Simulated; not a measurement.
# What HF and r²SCAN cost for AlBSiNH3

AlBSiNH3 has 7 atoms, and is taken here as neutral and with spin multiplicity 1. A run at the r²SCAN-D4/def2-SVP level (79 basis functions) finished in 0.72 s, on 2 threads of an Intel Xeon 6975P-C (Granite Rapids). Every run below took under ten seconds.

Neighbour distances include: Al–N 1.78 Å, B–Si 1.91 Å, B–N 1.28 Å, Si–H 1.49 Å. No bond of normal length joins AlBSiNH2 and H, which come within 1.05 Å. Single points, computed with an electronic-structure code. Each one ran with 2 threads of an Intel Xeon 6975P-C (Granite Rapids).

| Method | Basis | Energy (hartree) | HOMO–LUMO gap (eV) | Wall time | Notes |
| --- | --- | --- | --- | --- | --- |
| r²SCAN-D4 | def2-SVP (79 functions) | −612.85067 | 0.06 | 0.72 s | no search from other starts |
| HF | STO-3G (31 functions) | −604.28100 | – | 0.10 s |  |

No cost ratio is given, since the runs differ in settings.

The r²SCAN-D4/def2-SVP run was launched with `dft run input.yaml --threads 2 --pin off --max-ram 4350MiB --events-out events.jsonl --progress --plain --runs-dir runs`.

Each time is the wall time of a single run on a host shared with other jobs, which makes it rough. The times of the program are those of a development build of December 2026. Unless noted, its times include a search for a lower state from other starts. Results belong to these settings; their convergence is not shown here.
